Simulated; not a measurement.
# GeH3F2 at 2 levels of theory: results, times and hardware

GeH3F2 has 6 atoms, and is taken here as neutral and with spin multiplicity 2. A geometry optimisation at the BHLYP/def2-SVP level (75 basis functions) needed 16 s, on 2 threads of an Arm Neoverse V1. Every run below took under a minute.

Neighbour distances at the start: Ge–F 1.70 to 1.72 Å, Ge–H 1.52 Å. No bond of normal length joins GeH2F2 and H, which come within 2.13 Å. Geometry optimisation, run with an electronic-structure code. Settings: def2-SVP (75 functions); unrestricted. BHLYP took 16 s on 2 threads of an Arm Neoverse V1. Result: energy −2277.93525 hartree, dipole 2.77 D.

Neighbour distances at the start: Ge–F 1.75 Å, Ge–H 1.55 Å. No bond of normal length joins GeH2F2 and H, which come within 1.86 Å. Geometry optimisation, computed with an electronic-structure code. Settings: def2-SVP (75 functions); unrestricted. PBE took 15 s on 2 threads of an Arm Neoverse V1. Result: energy −2277.52146 hartree, dipole 2.40 D.

The BHLYP run was launched with `dft run input.yaml --threads 2 --pin off --max-ram 3072MiB --backend cpu --events-out ev --progress --plain --runs-dir out`.

Times are wall-clock times, each measured once on a host shared with other jobs, which makes it rough. The program was a development build of December 2026, and later builds may differ in speed. Unless noted, its times include a search for a lower state from other starts. The results hold for the settings shown, and need not be converged.
